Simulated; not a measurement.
# How long does CCSD(T) take for C6H8O?

C6H8O (SMILES Cc1cocc1C) has 15 atoms, and is taken here as neutral and with spin multiplicity 1. A run at the CCSD(T)/def2-SVP level (138 basis functions) needed 40 s, on 2 threads of an Intel Xeon at 2.7 GHz. Every run below took under a minute.

Neighbour distances: C–O 1.36 Å, C–C 1.37 to 1.50 Å, C–H 1.09 to 1.10 Å. Single points, computed with an electronic-structure code. Hardware for each run: 2 threads of an Intel Xeon at 2.7 GHz.

| Method | Basis | Energy (hartree) | Correlation energy (hartree) | Wall time | Notes |
| --- | --- | --- | --- | --- | --- |
| MP2 | def2-TZVPP (329 functions) | −308.03483 | −1.21702 | 20 s | 7 frozen orbitals |
| CCSD(T) | def2-SVP (138 functions) | −307.56118 | −1.08521 | 40 s | 7 frozen orbitals |

No ratio is drawn from the two times, since the runs differ in settings.

Another geometry was used too. Neighbour distances: C–O 1.35 Å, C–C 1.36 to 1.49 Å, C–H 1.07 to 1.09 Å. Single point, computed with an electronic-structure code. Settings: def2-SVP (138 functions); no search from other starts. r²SCAN-D4 took 2.1 s on 2 threads of an Intel Xeon at 2.7 GHz. Result: energy −308.25432 hartree, HOMO–LUMO gap 5.33 eV.

The CCSD(T)/def2-SVP run was launched with `dft run input.yaml --threads 2 --pin off --max-ram 5220MiB --events-out events.jsonl --progress --plain --runs-dir runs`.

Each time is the wall time of a single run on a host shared with other jobs, which makes it rough. The times of the program are those of a development build of December 2026. Unless noted, its times include a search for a lower state from other starts. Results belong to these settings; their convergence is not shown here.
